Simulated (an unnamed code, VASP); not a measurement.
# The cost of calculations on Si11O23Cl

The system is a supercell of composition Si11O23Cl with a charge of −3 per cell. A run at the HSE06 level (35 atoms, 1×1×1 shifted k mesh) needed 18 s in the unnamed code, on 8 threads of an Arm Neoverse V2, building on an earlier run.

Cell: 35 atoms, edges of 7.454, 7.454 and 10.042 Å, angles of 70.3°, 70.3° and 71.4°, 13.75 Å³ per atom. Single points with forces, run with the unnamed code. Settings: a 1×1×1 shifted k mesh; no spin polarisation. Hardware for each run: 8 threads of an Arm Neoverse V2.

| Method | Basis | Gap (eV) | Largest force (eV/Å) | Wall time | Notes |
| --- | --- | --- | --- | --- | --- |
| PBE | PAW (an earlier set), 550 eV | 4.11 | 0.041 | 3.7 s |  |
| r²SCAN | PAW (an earlier set), 500 eV | 4.67 | 0.613 | 5.3 s |  |
| HSE06 | PAW (an earlier set), 420 eV | 5.79 | 0.832 | 18 s | started from an earlier run; also populations and analysis of states |

No ratio to PBE is drawn for r²SCAN or HSE06, since the runs differ in settings.

The cell is the same as above. Single points with forces and stress, computed with VASP 6.6.1. Settings: a 1×1×1 shifted k mesh; no spin polarisation; symmetry off. Each run used 1 MPI rank on an AMD EPYC (Zen 5).

| Method | Basis | Largest force (eV/Å) | Notes |
| --- | --- | --- | --- |
| PBE | PAW (Cl, O, Si), 520 eV | 0.197 |  |
| r²SCAN | PAW (Cl, O, Si), 580 eV | 0.453 |  |
| HSE06 | PAW (Cl, O, Si), 520 eV | 0.661 | PRECFOCK = Fast |

The HSE06 (unnamed code) run was launched with `dft run input.yaml --threads 8 --pin off --max-ram 18841MiB --backend cpu --events-out ev --progress --plain --runs-dir out`.

Each time is the wall time of a single run on a shared host, where other jobs can slow it. The times of the unnamed code are those of a development build of December 2026. Gaps lie between the cell's highest filled and lowest empty level on the k mesh. The 1×1×1 mesh is coarse, and a denser one would cost more. Results belong to these settings; their convergence is not shown here.
